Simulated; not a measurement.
The cost of calculations on Cd17Si16P31

The system is a supercell of composition Cd17Si16P31 with a charge of −1 per cell. A run at the HSE06 level (64 atoms, 1×1×1 shifted k mesh) finished in 20 s, on one NVIDIA GB200 GPU and 8 threads of an Arm Neoverse V2. Every run below took under a minute.

Cell: 64 atoms, edges of 11.289, 11.289 and 10.501 Å, angles of 90°, 20.91 Å³ per atom. Single point with forces, populations and analysis of states, run with an electronic-structure code. Settings: plane waves to 420 eV with PAW; a 1×1×1 shifted k mesh; no spin polarisation; symmetry off. HSE06 took 20 s on one NVIDIA GB200 GPU and 8 threads of an Arm Neoverse V2. Result: gap 1.26 eV, largest force 0.274 eV/Å.

Starting cell: 64 atoms, edges of 11.289, 11.289 and 10.501 Å, angles of 90°, 20.91 Å³ per atom. Its atoms' positions may differ from those above. Relaxation of the atoms, run with an electronic-structure code. Further output: populations. Settings: plane waves to 420 eV with PAW; a 1×1×1 shifted k mesh; no spin polarisation; symmetry off. PBEsol took 5.4 s on one NVIDIA GB200 GPU and 8 threads of an Arm Neoverse V2. Result: gap 0.75 eV.

The HSE06 run was launched with:
    dft run in.yaml --threads 8 --pin off --max-ram 118750MiB --runs-dir r --events-out ev --progress --plain --backend cuda --devices 0, --max-vram 170GiB

Times are wall-clock times, each measured once on a host shared with other jobs, which makes it rough. Other jobs may have used the GPU too. The times of the program are those of a development build of December 2026. Gaps lie between the cell's highest filled and lowest empty level on the k mesh. The results hold for the settings shown, and need not be converged.
